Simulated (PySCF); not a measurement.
# C4H7BO: results and run times by method

C4H7BO (SMILES C#CBCOC) has 13 atoms, and is taken here as neutral and with spin multiplicity 1. An NMR calculation at the B3LYP/pcSseg-1 level (137 basis functions) needed 11 s in PySCF, on 1 thread of an Arm Neoverse V1. Every run below took under a minute.

Neighbour distances include: C–O 1.39 Å, C–C 1.22 Å, B–C 1.52 to 1.56 Å, C–H 1.08 to 1.12 Å. NMR calculations, run with PySCF 2.14.0 (with in-house routines). Settings: pcSseg-1 (137 functions); density fitting. Each run used 1 thread of an Arm Neoverse V1.

| Method | Mean C shielding (ppm) | Mean H shielding (ppm) | HOMO–LUMO gap (eV) | Wall time |
| --- | --- | --- | --- | --- |
| KT2 | 93.1 | 27.00 | 3.07 | 17 s |
| PBE | 84.9 | 26.98 | 2.90 | 17 s |
| B3LYP | 86.8 | 27.34 | 4.98 | 11 s |
| LC-ωPBE | 96.6 | 27.30 | 10.44 | 21 s |
| PBE0 | 92.0 | 27.19 | 5.42 | 10 s |

On like hardware and at like settings, PBE0 took about 0.61 times as long as PBE. A ratio under one can come from fewer iterations or a quieter host.

Times are wall-clock times, each measured once on a host shared with other jobs, which makes it rough. Results belong to these settings; their convergence is not shown here.
